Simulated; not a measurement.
# The cost of calculations on Mg2Si8

Mg2Si8 has 10 atoms, and is taken here with a charge of +1 and with spin multiplicity 2. A run at the PBE0-D4/def2-TZVP level (360 basis functions) needed 3.6 min, on 4 threads of an Arm Neoverse N1. Every run below took under five minutes.

Neighbour distances: Si–Si 2.31 to 2.72 Å, Mg–Si 2.66 to 3.10 Å. Single points, computed with an electronic-structure code. Settings: def2-TZVP (360 functions); unrestricted; no search from other starts. Hardware for each run: 4 threads of an Arm Neoverse N1.
- PBE-D4 (started from an earlier run): 41 s; energy −2714.61642 hartree
- PBE0-D4: 3.6 min; energy −2714.81984 hartree

No cost ratio is given, since the runs differ in settings.

The PBE0-D4 run was launched with `dft run in.yaml --threads 4 --pin off --events-out ev --progress --plain --max-ram 8704MiB`.

Each time is the wall time of a single run on a host shared with other jobs, which makes it rough. The times of the program are those of a development build of December 2026. Results belong to these settings; their convergence is not shown here.
